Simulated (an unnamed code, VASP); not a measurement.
# TaSiP at 2 levels of theory: results, times and hardware

The system is a crystal of composition TaSiP. A relaxation of cell and atoms at the r²SCAN level (6 atoms, 6×6×4 k mesh) needed 48 s in the unnamed code, on 1 thread of an Intel Xeon 6975P-C (Granite Rapids).

Starting cell: 6 atoms, space group P4/nmm, edges of 3.430, 3.430 and 7.713 Å, angles of 90°, 15.13 Å³ per atom. Relaxation of cell and atoms, run with the unnamed code. Settings: plane waves to 500 eV with PAW; a 6×6×4 k mesh; no spin polarisation. r²SCAN took 48 s on 1 thread of an Intel Xeon 6975P-C (Granite Rapids). Result: relaxed volume 15.09 Å³/atom, no gap.

Another cell: 6 atoms, space group P4/nmm, edges of 3.468, 3.468 and 7.787 Å, angles of 90°, 15.61 Å³ per atom. Single point with forces and stress, computed with VASP 6.6.1. Settings: plane waves to 520 eV with PAW (P, Si, Ta_pv); a 5×5×3 shifted k mesh; no spin polarisation; revPBE with 1 MPI rank on an AMD EPYC 9R45 (Zen 5). Result: gap 0.23 eV, pressure −2.0 GPa, largest force 1.493 eV/Å.

The forces show that the atoms are well away from equilibrium.

The r²SCAN run was launched with `dft run input.yaml --threads 1 --pin off --max-ram 2560MiB --backend cpu --events-out ev --progress --plain --runs-dir out`.

Times are wall-clock times, each measured once on a host shared with other jobs, which makes it rough. The unnamed code was a development build of December 2026, and later builds may differ in speed. Gaps are read on the k mesh, which can miss the band edges. Results belong to these settings; their convergence is not shown here.
